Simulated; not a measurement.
# GaN3H5F at 2 levels of theory: results, times and hardware

GaN3H5F (SMILES N=[N][GaH-]([NH3+])[F]) has 10 atoms, and is taken here as neutral and with spin multiplicity 1. A run at the r²SCAN-D4/def2-SVP level (113 basis functions) needed 1.1 s, on 2 threads of an Intel Xeon 6975P-C (Granite Rapids). Every run below took under ten seconds.

Neighbour distances include: Ga–F 1.76 Å, Ga–N 1.94 to 2.19 Å, N–N 1.21 Å, Ga–H 1.56 Å. Single points, run with an electronic-structure code. Hardware for each run: 2 threads of an Intel Xeon 6975P-C (Granite Rapids).

| Method | Basis | Energy (hartree) | HOMO–LUMO gap (eV) | Wall time | Notes |
| --- | --- | --- | --- | --- | --- |
| r²SCAN-D4 | def2-SVP (113 functions) | −2191.37061 | 1.80 | 1.1 s | no search from other starts |
| HF | STO-3G (43 functions) | −2162.98804 | – | 0.16 s |  |

No ratio is drawn from the two times, since the runs differ in settings.

The r²SCAN-D4/def2-SVP run was launched with `dft run input.yaml --threads 2 --pin off --max-ram 4350MiB --events-out events.jsonl --progress --plain --runs-dir runs`.

Times are wall-clock times, each measured once on a host shared with other jobs, which makes it rough. The program was a development build of December 2026, and later builds may differ in speed. Unless noted, its times include a search for a lower state from other starts. Results belong to these settings; their convergence is not shown here.
